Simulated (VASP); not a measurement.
# What PBEsol and HSE06 cost for Ba4Hf3ZrO12

The system is a periodic cell of composition Ba4Hf3ZrO12. A run at the HSE06 level (40 atoms, 1×1×1 k mesh) took 23 min in VASP, with 1 MPI rank on an Intel Xeon Platinum 8481C (Sapphire Rapids).

Cell: 40 atoms, edges of 8.326 Å, angles of 90°, 14.43 Å³ per atom. Single points with forces and stress, run with VASP 6.6.1. Settings: plane waves to 520 eV with PAW (Ba_sv, Hf_pv, O, Zr_sv); no spin polarisation.
- PBEsol (1×1×1 shifted mesh; symmetry off): 30 min with 1 MPI rank on an Intel Xeon Platinum 8375C (Ice Lake); gap 4.21 eV, pressure 0.0 GPa, largest force 0.169 eV/Å
- r²SCAN (1×1×1 mesh): 8.8 min with 1 MPI rank on an Intel Xeon (Emerald Rapids); gap 3.80 eV, pressure 4.3 GPa, largest force 0.234 eV/Å
- HSE06 (1×1×1 mesh; PRECFOCK = Fast): 23 min with 1 MPI rank on an Intel Xeon Platinum 8481C (Sapphire Rapids); gap 4.81 eV, pressure 2.9 GPa, largest force 0.147 eV/Å

No ratio to PBEsol is drawn for r²SCAN or HSE06, since the runs differ in hardware and settings. The times of r²SCAN and HSE06 include a first step with PBE, which took 1.8 min and 3.5 min.

Each step of the HSE06 run was launched with `mpirun -np 1 vasp_gam > vasp.out`.

Each time is the wall time of a single run on a host shared with other jobs, which makes it rough. Gaps are read on the k mesh, which can miss the band edges. The 1×1×1 mesh is coarse, and a denser one would cost more. Results belong to these settings; their convergence is not shown here.
